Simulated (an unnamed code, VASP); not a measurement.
# Timings for IrSn: PBE, B3LYP and more

The system is a crystal of composition IrSn. A run at the B3LYP level (4 atoms, 4×4×3 k mesh) took 49 s in the unnamed code, on one NVIDIA H100 GPU and 2 threads of an AMD EPYC 7R13 (Zen 3).

Cell: 4 atoms, space group P6_3/mmc, edges of 3.980, 3.980 and 5.556 Å, angles of 90°, 90° and 120°, 19.05 Å³ per atom. Single points with forces and stress, run with the unnamed code. Settings: plane waves to 420 eV with PAW; no spin polarisation.

| Method | k mesh | Gap (eV) | Pressure (GPa) | Wall time | Hardware | Notes |
| --- | --- | --- | --- | --- | --- | --- |
| PBE | 6×6×4 | none | 7.9 | 1.7 s | 1 thread, Intel Xeon 6975P-C (Granite Rapids) |  |
| HF | 4×4×3 | none | 5.2 | 31 s | 1 × NVIDIA H100 + 2 threads, AMD EPYC 7R13 (Zen 3) | also fields on a grid |
| B3LYP | 4×4×3 | none | 9.6 | 49 s | 1 × NVIDIA H100 + 2 threads, AMD EPYC 7R13 (Zen 3) |  |
| HSE06 | 4×4×3 | none | 1.4 | 76 s | 1 × NVIDIA H100 + 2 threads, AMD EPYC 7R13 (Zen 3) | also bands on a path |
| PBE0 | 4×4×3 | none | 1.4 | 38 s | 1 × NVIDIA H100 + 2 threads, AMD EPYC 7R13 (Zen 3) | also fields on a grid |

No ratio to PBE is drawn for B3LYP, HSE06 or PBE0, since the runs differ in hardware and settings.

Starting cell: 4 atoms, space group P6_3/mmc, edges of 4.034, 4.034 and 5.663 Å, angles of 90°, 90° and 120°, 19.95 Å³ per atom. Relaxations of cell and atoms, run with the unnamed code. Settings: no spin polarisation.

| Method | Basis | k mesh | Relaxed volume (Å³/atom) | Gap (eV) | Wall time | Hardware |
| --- | --- | --- | --- | --- | --- | --- |
| PBE-D3(BJ) | PAW, 420 eV | 15×15×8 | 19.37 | none | 1.9 min | 1 thread, Arm Neoverse V1 |
| r²SCAN | PAW, 500 eV | 12×12×8 | 19.41 | none | 2.7 min | 1 thread, Arm Neoverse V2 |

No ratio is drawn from the two times, since the runs differ in hardware and settings.

Cell: 4 atoms, space group P6_3/mmc, edges of 3.980, 3.980 and 5.556 Å, angles of 90°, 90° and 120°, 19.05 Å³ per atom. Single points with forces and stress, run with VASP 6.6.1. Settings: no spin polarisation.

| Method | Basis | k mesh | Gap (eV) | Pressure (GPa) |
| --- | --- | --- | --- | --- |
| PBE | PAW (Ir, Sn_d), 520 eV | 8×8×5 | none | 8.0 |
| r²SCANh | PAW (Ir, Sn_d), 440 eV | 4×4×3 | none | 2.2 |

Each step of the r²SCANh run was launched with `mpirun -np 1 vasp_std > vasp.out`.

Each time is the wall time of a single run on a shared host, where other jobs can slow it. Other jobs may have used the GPU too. The unnamed code was a development build of December 2026, and later builds may differ in speed. The 4×4×3 mesh is coarse, and a denser one would cost more. Results belong to these settings; their convergence is not shown here.
